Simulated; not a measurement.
# How long does r²SCAN take for CuSnF6?

The system is a crystal of composition CuSnF6. A run at the r²SCAN level (8 atoms, 8×8×8 k mesh) needed 30 s, on 1 thread of an Intel Xeon 6975P-C (Granite Rapids). Every run below took under a minute.

Cell: 8 atoms, space group Fm-3m, edges of 5.684 Å, angles of 60°, 16.23 Å³ per atom. Single points with forces, stress and populations, run with an electronic-structure code. Settings: spin-polarised. Each one ran with 1 thread of an Intel Xeon 6975P-C (Granite Rapids).

| Method | Basis | k mesh | Gap (eV) | Pressure (GPa) | Largest force (eV/Å) | Net moment (μB) | Wall time |
| --- | --- | --- | --- | --- | --- | --- | --- |
| PBE | PAW, 420 eV | 6×6×6 | none | 0.0 | 0.003 | 1.00 | 8.0 s |
| r²SCAN | PAW, 500 eV | 8×8×8 | none | −4.3 | 0.224 | 1.00 | 30 s |

No cost ratio is given, since the runs differ in settings.

The r²SCAN run was launched with `dft run input.yaml --threads 1 --pin off --max-ram 2560MiB --backend cpu --events-out ev --progress --plain --runs-dir out`.

Each time is the wall time of a single run on a shared host, where other jobs can slow it. The times of the program are those of a development build of December 2026. With spin, its times can include a search for a lower state. Some runs may not have reached the lowest state. Results belong to these settings; their convergence is not shown here.
